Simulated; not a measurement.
C2H5AlCl at 11 levels of theory: results, times and hardware

C2H5AlCl (SMILES C[CH2][Al][Cl]) has 9 atoms, and is taken here as neutral and with spin multiplicity 2. A run at the CCSD(T)/cc-pV(Q+d)Z level (388 basis functions) needed 40 s, on one NVIDIA H100 GPU and 2 threads of an AMD EPYC 7R13 (Zen 3).

Neighbour distances: Al–Cl 2.13 Å, Al–C 1.98 Å, C–C 1.53 Å, C–H 1.09 to 1.10 Å. Single points, computed with an electronic-structure code. Settings: unrestricted.

Method      Basis                        Energy (hartree)  Correlation energy (hartree)  Dipole (D)  Wall time  Hardware                                            Notes
LDA         def2-TZVPP (216 functions)   −778.63426        –                             –           2.0 s      2 threads, AMD EPYC 7R13 (Zen 3)
BLYP-D4     def2-TZVPP (216 functions)   −781.90337        –                             –           3.7 s      2 threads, AMD EPYC 7R13 (Zen 3)
B97M-V      def2-TZVPP (216 functions)   −781.75808        –                             –           14 s       2 threads, AMD EPYC 7R13 (Zen 3)
r²SCAN-D4   def2-TZVPP (216 functions)   −781.83126        –                             2.00        8.0 s      2 threads, AMD EPYC 7R13 (Zen 3)                    also forces
HSE06-D4    def2-TZVPP (216 functions)   −781.55843        –                             –           7.0 s      2 threads, AMD EPYC 7R13 (Zen 3)
PBE0-D4     def2-TZVPP (216 functions)   −781.57761        –                             –           6.0 s      2 threads, AMD EPYC 7R13 (Zen 3)
r²SCANh-D4  def2-TZVPP (216 functions)   −781.82585        –                             –           9.5 s      2 threads, AMD EPYC 7R13 (Zen 3)
B2PLYP      def2-TZVPP (216 functions)   −781.61062        –                             –           7.5 s      2 threads, AMD EPYC 7R13 (Zen 3)                    12 frozen orbitals
MP2         def2-QZVPP (404 functions)   −780.82762        −0.64320                      –           2.7 s      1 × NVIDIA H100 + 2 threads, AMD EPYC 7R13 (Zen 3)  12 frozen orbitals
RPA@PBE     def2-TZVPP (216 functions)   −781.14639        −1.02995                      –           8.5 s      2 threads, AMD EPYC 7R13 (Zen 3)                    12 frozen orbitals
CCSD(T)     def2-TZVPP (216 functions)   −780.82995        −0.66893                      –           3.0 s      1 × NVIDIA H100 + 2 threads, AMD EPYC 7R13 (Zen 3)  12 frozen orbitals
CCSD(T)     cc-pV(Q+d)Z (388 functions)  −780.89584        −0.71292                      –           40 s       1 × NVIDIA H100 + 2 threads, AMD EPYC 7R13 (Zen 3)  12 frozen orbitals

No ratio to LDA/def2-TZVPP is drawn for the higher levels, because of different hardware or settings or searches for a lower state.

The CCSD(T)/cc-pV(Q+d)Z run was launched with:
    dft run in.yaml --threads 2 --pin off --events-out ev --progress --plain --max-ram 31744MiB --backend cuda --devices 0, --max-vram 18GiB

Each time is the wall time of a single run on a shared host, where other jobs can slow it. Other jobs may have used the GPU too. The program was a development build of December 2026, and later builds may differ in speed. Unless noted, its times include a search for a lower state from other starts. The results hold for the settings shown, and need not be converged.
